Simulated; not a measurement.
# C2H9BSi at 3 levels of theory: results, times and hardware

C2H9BSi has 13 atoms, and is taken here with a charge of −1 and with spin multiplicity 2. A run at the PBE0-D4/def2-TZVPD level (235 basis functions) needed 5.5 s, on 4 threads of an Arm Neoverse V2, building on an earlier run. Every run below took under ten seconds.

Neighbour distances: B–Si 2.04 Å, B–C 1.57 Å, Si–H 1.51 Å, C–H 1.11 to 1.12 Å. Single points, run with an electronic-structure code. Settings: def2-TZVPD (235 functions); unrestricted; no search from other starts; started from an earlier run. Each one ran with 4 threads of an Arm Neoverse V2.

| Method | Energy (hartree) | Wall time |
| --- | --- | --- |
| PBE-D4 | −395.68430 | 8.0 s |
| r²SCAN-D4 | −395.89672 | 6.5 s |
| PBE0-D4 | −395.73694 | 5.5 s |

No ratio to PBE-D4 is drawn for r²SCAN-D4 or PBE0-D4, because of a start from an earlier run. The highest filled level lies above zero in at least one run, where the extra charge is then held only by the finite basis.

The PBE0-D4 run was launched with `dft run in.yaml --threads 4 --pin off --events-out ev --progress --plain --max-ram 3916MiB`.

Times are wall-clock times, each measured once on a host shared with other jobs, which makes it rough. The program was a development build of December 2026, and later builds may differ in speed. Results belong to these settings; their convergence is not shown here.
